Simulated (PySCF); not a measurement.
# The cost of calculations on C6H6F

C6H6F has 13 atoms, and is taken here as neutral and with spin multiplicity 2. A run at the PBE0-D3(BJ)/ma-def2-SVP level (156 basis functions) needed 12 s in PySCF, on 1 thread of an Arm Neoverse V1.

Neighbour distances: C–F 1.39 Å, C–C 1.38 to 1.51 Å, C–H 1.10 to 1.13 Å. Single points, run with PySCF 2.14.0 (with in-house routines). Settings: ma-def2-SVP (156 functions); unrestricted; density fitting. Each run used 1 thread of an Arm Neoverse V1.
- BP86-D3(BJ): 17 s; energy −331.79977 hartree, dipole 2.15 D
- PBE0-D3(BJ): 12 s; energy −331.42263 hartree, dipole 2.34 D

At the same numerical settings on the same kind of machine, PBE0-D3(BJ) took about 0.70 times as long as BP86-D3(BJ). A ratio under one can come from fewer iterations or a quieter host.

Times are wall-clock times, each measured once on a shared host, where other jobs can slow it. The results hold for the settings shown, and need not be converged.
